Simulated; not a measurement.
# The cost of calculations on BNH3O2Cl

BNH3O2Cl (SMILES BO.O=NCl) has 8 atoms, and is taken here as neutral and with spin multiplicity 1. A run at the CCSD(T)/aug-cc-pVDZ level (146 basis functions) needed 55 s, on 1 thread of an Intel Xeon at 2.7 GHz.

Neighbour distances include: N–Cl 1.79 Å, N–O 1.16 Å, B–O 1.35 Å, O–H 0.96 Å. No bond of normal length joins NOCl and BH3O, which come within 2.93 Å. Single points, computed with an electronic-structure code. Hardware for each run: 1 thread of an Intel Xeon at 2.7 GHz.
- RPBE-D3(BJ) (aug-cc-pVDZ, 146 functions): 3.3 s; energy −692.02468 hartree
- revPBE-D3(BJ)-ATM (aug-cc-pVDZ, 146 functions): 4.8 s; energy −691.90883 hartree
- HSE06 (aug-cc-pVDZ, 146 functions): 5.1 s; energy −691.60409 hartree
- ωB97X (aug-cc-pVDZ, 146 functions): 12 s; energy −691.96542 hartree
- MP2 (def2-SVPD, 137 functions; 9 frozen orbitals): 4.2 s; energy −690.52167 hartree, correlation energy −0.81316 hartree
- CCSD(T) (aug-cc-pVDZ, 146 functions; 9 frozen orbitals): 55 s; energy −690.94873 hartree, correlation energy −0.88520 hartree

At the same numerical settings on the same kind of machine, HSE06/aug-cc-pVDZ took about 1.5 times as long as RPBE-D3(BJ)/aug-cc-pVDZ. No ratio to RPBE-D3(BJ)/aug-cc-pVDZ is drawn for MP2/def2-SVPD or CCSD(T)/aug-cc-pVDZ, since the runs differ in settings.

The CCSD(T)/aug-cc-pVDZ run was launched with `dft run job.yaml --threads 1 --pin off --max-ram 2610MiB --events-out events.jsonl --progress --plain --runs-dir runs`.

Each time is the wall time of a single run on a shared host, where other jobs can slow it. The program was a development build of December 2026, and later builds may differ in speed. Unless noted, its times include a search for a lower state from other starts. The results hold for the settings shown, and need not be converged.
